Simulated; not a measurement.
# Timings for Ga16N15: PBE, HSE06 and more

The system is a supercell of composition Ga16N15 with a charge of −1 per cell. A run at the HSE06 level (31 atoms, 1×1×1 shifted k mesh) finished in 42 s, on 8 threads of an Arm Neoverse V1, building on an earlier run. Every run below took under a minute.

Cell: 31 atoms, edges of 6.437, 6.437 and 10.487 Å, angles of 90°, 90° and 120°, 12.14 Å³ per atom. Single points with forces, run with an electronic-structure code. Settings: a 1×1×1 shifted k mesh; no spin polarisation. Each run used 8 threads of an Arm Neoverse V1.

| Method | Basis | Gap (eV) | Largest force (eV/Å) | Wall time | Notes |
| --- | --- | --- | --- | --- | --- |
| LDA | PAW (an earlier set), 420 eV | 1.30 | 0.301 | 3.3 s |  |
| PBE | PAW (an earlier set), 550 eV | 1.34 | 0.021 | 4.9 s |  |
| r²SCAN | PAW (an earlier set), 500 eV | 1.55 | 0.256 | 6.2 s |  |
| HSE06 | PAW (an earlier set), 420 eV | 2.17 | 0.324 | 42 s | started from an earlier run; also populations and analysis of states |

No ratio to PBE is drawn for r²SCAN or HSE06, since the runs differ in settings. From LDA to HSE06 the gap goes from 1.30 to 2.17 eV. At one k point in this cell, the results of HSE06 may be off.

The HSE06 run was launched with `dft run input.yaml --threads 8 --pin off --max-ram 19783MiB --backend cpu --events-out ev --progress --plain --runs-dir out`.

Times are wall-clock times, each measured once on a shared host, where other jobs can slow it. The program was a development build of December 2026, and later builds may differ in speed. Gaps lie between the cell's highest filled and lowest empty level on the k mesh. The 1×1×1 mesh is coarse, and a denser one would cost more. The results hold for the settings shown, and need not be converged.
